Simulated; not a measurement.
# How long does HSE06 take for Mg7Zn9O16?

The system is a periodic cell of composition Mg7Zn9O16. A run at the HSE06 level (64 atoms, 1×1×1 k mesh) finished in 17 s, on one NVIDIA GB300 GPU and 8 threads of an Arm Neoverse V2.

Cell: 64 atoms, space group P1, edges of 8.512 Å, angles of 90°, 9.64 Å³ per atom. Single points with forces, populations and analysis of states, computed with an electronic-structure code. Settings: plane waves to 420 eV with PAW; a 1×1×1 k mesh; no spin polarisation. Each run used one NVIDIA GB300 GPU and 8 threads of an Arm Neoverse V2.

| Method | Gap (eV) | Largest force (eV/Å) | Wall time |
| --- | --- | --- | --- |
| PBE | 1.61 | 2.349 | 2.5 s |
| HSE06 | 3.36 | 2.498 | 17 s |

No ratio is drawn from the two times, because of a GPU on a shared host. The gap is 1.75 eV wider with HSE06 than with PBE. The forces show that the atoms are well away from equilibrium.

The HSE06 run was launched with `dft run in.yaml --threads 8 --pin off --max-ram 118750MiB --runs-dir r --events-out ev --progress --plain --backend cuda --devices 0,`.

Times are wall-clock times, each measured once on a shared host, where other jobs can slow it. Other jobs may have used the GPU too. The program was a development build of December 2026, and later builds may differ in speed. Gaps are read on the k mesh, which can miss the band edges. The 1×1×1 mesh is coarse, and a denser one would cost more. Results belong to these settings; their convergence is not shown here.
